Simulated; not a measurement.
# The cost of calculations on RuTe2

The system is a crystal of composition RuTe2. A relaxation of cell and atoms at the r²SCAN+rVV10 level (6 atoms, 4×4×4 k mesh) took 47 s, on 2 threads of an Arm Neoverse V2.

Starting cell: 6 atoms, space group Pn-3m, edges of 5.669 Å, angles of 90°, 30.37 Å³ per atom. Relaxation of cell and atoms, run with an electronic-structure code. Settings: plane waves to 500 eV with PAW; a 4×4×4 k mesh; no spin polarisation. r²SCAN+rVV10 took 47 s on 2 threads of an Arm Neoverse V2. Result: relaxed volume 30.74 Å³/atom, no gap.

Starting cell: 6 atoms, space group Pn-3m, edges of 5.176 Å, angles of 90°, 23.11 Å³ per atom. Relaxation of cell and atoms, run with an electronic-structure code. Settings: plane waves to 420 eV with PAW; a 4×4×4 k mesh; no spin polarisation. PBEsol took 24 s on 2 threads of an Arm Neoverse V2. Result: relaxed volume 30.37 Å³/atom, no gap.

The r²SCAN+rVV10 run was launched with `dft run input.yaml --threads 2 --pin off --max-ram 2211MiB --backend cpu --events-out ev --progress --plain --runs-dir out`.

Times are wall-clock times, each measured once on a shared host, where other jobs can slow it. The program was a development build of December 2026, and later builds may differ in speed. The results hold for the settings shown, and need not be converged.
